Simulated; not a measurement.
# The cost of calculations on C5H6BrNSi

C5H6BrNSi (SMILES [SiH3]c1ccnc(Br)c1) has 14 atoms, and is taken here as neutral and with spin multiplicity 1. A run at the CCSD(T)/def2-SVP level (164 basis functions) took 4.9 min, on 2 threads of an AMD EPYC (Zen 3). Every run below took under ten minutes.

Neighbour distances include: C–Br 1.90 Å, Si–C 1.89 Å, C–N 1.31 to 1.33 Å, C–C 1.39 to 1.40 Å. Single points, run with an electronic-structure code. Each run used 2 threads of an AMD EPYC (Zen 3).
- MP2 (def2-TZVPP, 360 functions; 20 frozen orbitals): 68 s; energy −3110.09851 hartree, correlation energy −1.37963 hartree
- CCSD(T) (def2-SVP, 164 functions; 20 frozen orbitals): 4.9 min; energy −3109.25517 hartree, correlation energy −1.22761 hartree

No ratio is drawn from the two times, since the runs differ in settings.

Another geometry was used too. Neighbour distances include: C–Br 1.91 Å, Si–C 1.90 Å, C–N 1.31 to 1.32 Å, C–C 1.38 to 1.39 Å. Single point, run with an electronic-structure code. Settings: def2-SVP (164 functions); no search from other starts. r²SCAN-D4 took 11 s on 2 threads of an AMD EPYC (Zen 3). Result: energy −3111.77070 hartree, HOMO–LUMO gap 4.38 eV.

The CCSD(T)/def2-SVP run was launched with `dft run input.yaml --threads 2 --pin off --max-ram 5220MiB --events-out events.jsonl --progress --plain --runs-dir runs`.

Times are wall-clock times, each measured once on a shared host, where other jobs can slow it. The times of the program are those of a development build of December 2026. Unless noted, its times include a search for a lower state from other starts. Results belong to these settings; their convergence is not shown here.
